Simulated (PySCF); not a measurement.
# What X3LYP and PBE0 cost for C6H11FSi

C6H11FSi (SMILES FC1C2CCC([SiH3])C12) has 19 atoms, and is taken here as neutral and with spin multiplicity 1. An NMR calculation at the PBE0/pcSseg-1 level (198 basis functions) needed 33 s in PySCF, on 1 thread of an Intel Xeon at 2.6 GHz. Every run below took under a minute.

Neighbour distances include: Si–C 1.91 Å, C–F 1.37 Å, C–C 1.49 to 1.54 Å, Si–H 1.46 Å. NMR calculations, run with PySCF 2.14.0 (with in-house routines). Settings: pcSseg-1 (198 functions); density fitting. Each one ran with 1 thread of an Intel Xeon at 2.6 GHz.

| Method | Mean C shielding (ppm) | Mean H shielding (ppm) | HOMO–LUMO gap (eV) | Wall time | Notes |
| --- | --- | --- | --- | --- | --- |
| PBE0 | 149.8 | 29.25 | 8.44 | 33 s | also field gradients |
| X3LYP | 144.0 | 29.30 | 8.14 | 31 s | continuum solvent, acetonitrile |

No cost ratio is given, since the runs differ in settings.

Times are wall-clock times, each measured once on a shared host, where other jobs can slow it. The results hold for the settings shown, and need not be converged.
